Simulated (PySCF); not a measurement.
# AlH6O3 at 2 levels of theory: results, times and hardware

AlH6O3 has 10 atoms, and is taken here with a charge of +3 and with spin multiplicity 1. An NMR calculation at the PBE0/pcSseg-2 level (235 basis functions) took 18 s in PySCF, on 1 thread of an Arm Neoverse V2. Every run below took under a minute.

Neighbour distances: Al–O 1.79 Å, O–H 0.99 Å. TDDFT calculation with polarisability, run with PySCF 2.14.0 (with in-house routines). Settings: def2-SVPD (141 functions); density fitting. CAM-B3LYP (6 singlets and 2 triplets) took 8.3 s on 1 thread of an Arm Neoverse V2. Result: lowest singlet excitation 8.62 eV, HOMO–LUMO gap 12.67 eV.

The geometry is the same as above. NMR calculation with field gradients, run with PySCF 2.14.0 (with in-house routines). Settings: pcSseg-2 (235 functions); density fitting. PBE0 took 18 s on 1 thread of an Arm Neoverse V2. Result: mean H shielding 22.56 ppm, HOMO–LUMO gap 10.01 eV.

Times are wall-clock times, each measured once on a host shared with other jobs, which makes it rough. Results belong to these settings; their convergence is not shown here.
